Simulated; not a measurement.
# C2H5Te at 6 levels of theory: results, times and hardware

C2H5Te has 8 atoms, and is taken here with a charge of +1 and with spin multiplicity 1. A run at the CCSD(T)/def2-TZVPP level (182 basis functions) finished in 59 s, on 2 threads of an Arm Neoverse V2.

Neighbour distances: C–Te 2.18 Å, C–C 1.42 Å, Te–H 1.66 to 1.67 Å, C–H 1.09 to 1.14 Å. Single points, run with an electronic-structure code. Settings: def2-TZVPP (182 functions); core potential. Each one ran with 2 threads of an Arm Neoverse V2.
- PBE-D4: 1.6 s; energy −346.72315 hartree
- r²SCAN-D4: 3.4 s; energy −346.88794 hartree
- B3LYP-D4: 1.9 s; energy −346.93654 hartree
- PBE0-D4: 2.2 s; energy −346.74563 hartree, HOMO–LUMO gap 4.03 eV
- ωB97M-V: 7.5 s; energy −346.75211 hartree
- CCSD(T) (6 frozen orbitals): 59 s; energy −346.07604 hartree, correlation energy −0.81856 hartree

With matching settings and hardware, r²SCAN-D4 took about 2.0 times as long as PBE-D4, ωB97M-V about 4.6 times and CCSD(T) about 36 times.

The CCSD(T) run was launched with `dft run in.yaml --threads 2 --pin off --events-out ev --progress --plain --max-ram 4352MiB`.

Times are wall-clock times, each measured once on a host shared with other jobs, which makes it rough. The times of the program are those of a development build of December 2026. Unless noted, its times include a search for a lower state from other starts. The results hold for the settings shown, and need not be converged.
